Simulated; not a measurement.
# The cost of calculations on Ag6

Ag6 has 6 atoms, and is taken here as neutral and with spin multiplicity 1. A run at the PBE0-D4/def2-TZVPD level (240 basis functions) finished in 17 s, on 4 threads of an Arm Neoverse N1. Every run below took under five minutes.

Neighbour distances: Ag–Ag 2.72 to 2.88 Å. Single points, run with an electronic-structure code. Settings: def2-TZVPD (240 functions); no search from other starts; core potential. Each one ran with 4 threads of an Arm Neoverse N1.
- PBE-D4 (started from an earlier run): 8.5 s; energy −882.21032 hartree, HOMO–LUMO gap 0.26 eV
- PBE0-D4: 17 s; energy −882.07288 hartree, HOMO–LUMO gap 1.37 eV
- ωB97M-V (started from an earlier run): 60 s; energy −881.68140 hartree, HOMO–LUMO gap 4.39 eV

No ratio to PBE-D4 is drawn for PBE0-D4 or ωB97M-V, because of different settings or a start from an earlier run.

The PBE0-D4 run was launched with `dft run in.yaml --threads 4 --pin off --events-out ev --progress --plain --max-ram 8704MiB`.

Each time is the wall time of a single run on a host shared with other jobs, which makes it rough. The program was a development build of December 2026, and later builds may differ in speed. The results hold for the settings shown, and need not be converged.
